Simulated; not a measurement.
# What PBE and CCSDT(Q) cost for MoN

MoN has 2 atoms, and is taken here with a charge of +1 and with spin multiplicity 3, which need not be its ground state. A run at the CCSDT(Q)/def2-TZVPP level (87 basis functions) needed 26 s, on one NVIDIA H100 GPU and 2 threads of an AMD EPYC 7R13 (Zen 3). Every run below took under a minute.

Neighbour distances: Mo–N 1.58 Å. Single points, run with an electronic-structure code. Settings: core potential.

| Method | Basis | Energy (hartree) | Correlation energy (hartree) | Wall time | Hardware | Notes |
| --- | --- | --- | --- | --- | --- | --- |
| PBE | def2-SVP (45 functions) | −122.51398 | – | 2.8 s | 1 thread, Arm Neoverse V2 | unrestricted |
| r²SCAN | def2-SVP (45 functions) | −122.54554 | – | 6.0 s | 1 thread, Arm Neoverse V2 | unrestricted |
| HF | def2-SVP (45 functions) | −121.62960 | – | 1.5 s | 1 thread, Arm Neoverse V2 | unrestricted |
| B3LYP | def2-SVP (45 functions) | −122.56132 | – | 1.5 s | 1 thread, Arm Neoverse V2 | unrestricted |
| PBE0 | def2-SVP (45 functions) | −122.46862 | – | 1.6 s | 1 thread, Arm Neoverse V2 | unrestricted |
| ωB97M-V | def2-SVP (45 functions) | −122.43486 | – | 7.0 s | 1 thread, Arm Neoverse V2 | unrestricted |
| B2PLYP | def2-SVP (45 functions) | −122.32401 | – | 2.3 s | 1 thread, Arm Neoverse V2 | 5 frozen orbitals; unrestricted |
| MP2 | def2-SVP (45 functions) | −122.10148 | −0.50646 | 1.3 s | 1 thread, Arm Neoverse V2 | no frozen orbitals; restricted open-shell |
| RPA@PBE | def2-SVP (45 functions) | −122.03066 | −0.44516 | 3.3 s | 1 thread, Arm Neoverse V2 | 5 frozen orbitals; unrestricted |
| CCSD(T) | def2-SVP (45 functions) | −121.93039 | −0.33537 | 8.0 s | 1 thread, Arm Neoverse V2 | 5 frozen orbitals; restricted open-shell |
| CCSD(T) | def2-TZVPP (87 functions) | −122.08475 | −0.39649 | 32 s | 1 thread, AMD EPYC 7R13 (Zen 3) | 5 frozen orbitals; restricted open-shell |
| CCSDT(Q) | def2-SVP (45 functions) | −121.93558 | −0.30597 | 30 s | 1 thread, Arm Neoverse V2 | 5 frozen orbitals; unrestricted |
| CCSDT(Q) | def2-TZVPP (87 functions) | −122.08952 | −0.36723 | 26 s | 1 × NVIDIA H100 + 2 threads, AMD EPYC 7R13 (Zen 3) | 5 frozen orbitals; unrestricted |

No ratio to PBE/def2-SVP is drawn for the higher levels, because of different hardware or settings or searches for a lower state. ⟨S²⟩ of the unrestricted determinant reaches 2.89, against 2.00 for a pure spin state. The T1 diagnostic reaches 0.100, so coupled cluster is less dependable here than usual.

Another geometry was used too. Neighbour distances: Mo–N 1.60 Å. Single points, run with an electronic-structure code. Settings: core potential.

| Method | Basis | Energy (hartree) | Wall time | Hardware | Notes |
| --- | --- | --- | --- | --- | --- |
| PBE | def2-QZVPP (138 functions) | −122.60736 | 3.8 s | 1 × NVIDIA H100 + 2 threads, AMD EPYC 7R13 (Zen 3) | unrestricted |
| SC-NEVPT2(2,4) | def2-SVP (45 functions) | −121.95292 | 3.7 s | 1 thread, Arm Neoverse V1 | frozen core; restricted open-shell; also forces |

No cost ratio is given, since the runs differ in hardware and settings.

The CCSDT(Q)/def2-TZVPP run was launched with `dft run in.yaml --threads 2 --pin off --events-out ev --progress --plain --max-ram 24576MiB --backend cuda --devices 0, --max-vram 18GiB`.

Each time is the wall time of a single run on a shared host, where other jobs can slow it. Other jobs may have used the GPU too. The times of the program are those of a development build of December 2026. Unless noted, its times include a search for a lower state from other starts. Results belong to these settings; their convergence is not shown here.
